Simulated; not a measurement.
# How long does r²SCAN take for CH3ISn?

CH3ISn (SMILES [SnH][CH2]I) has 6 atoms, and is taken here as neutral and with spin multiplicity 1. A run at the r²SCAN-D4/def2-SVP level (81 basis functions) took 1.2 s, on 1 thread of an Intel Xeon 6975P-C (Granite Rapids).

Neighbour distances: C–I 2.18 Å, Sn–C 2.29 Å, Sn–H 1.82 Å, C–H 1.09 Å. Single points, run with an electronic-structure code. Hardware for each run: 1 thread of an Intel Xeon 6975P-C (Granite Rapids).

| Method | Basis | Energy (hartree) | Wall time | Notes |
| --- | --- | --- | --- | --- |
| r²SCAN-D4 | def2-SVP (81 functions) | −552.00422 | 1.2 s | no search from other starts; core potential |
| HF | STO-3G (62 functions) | −12853.08279 | 0.80 s |  |

No ratio is drawn from the two times, since the runs differ in settings.

The r²SCAN-D4/def2-SVP run was launched with `dft run input.yaml --threads 1 --pin off --max-ram 2610MiB --events-out events.jsonl --progress --plain --runs-dir runs`.

Each time is the wall time of a single run on a shared host, where other jobs can slow it. The times of the program are those of a development build of December 2026. Unless noted, its times include a search for a lower state from other starts. Results belong to these settings; their convergence is not shown here.
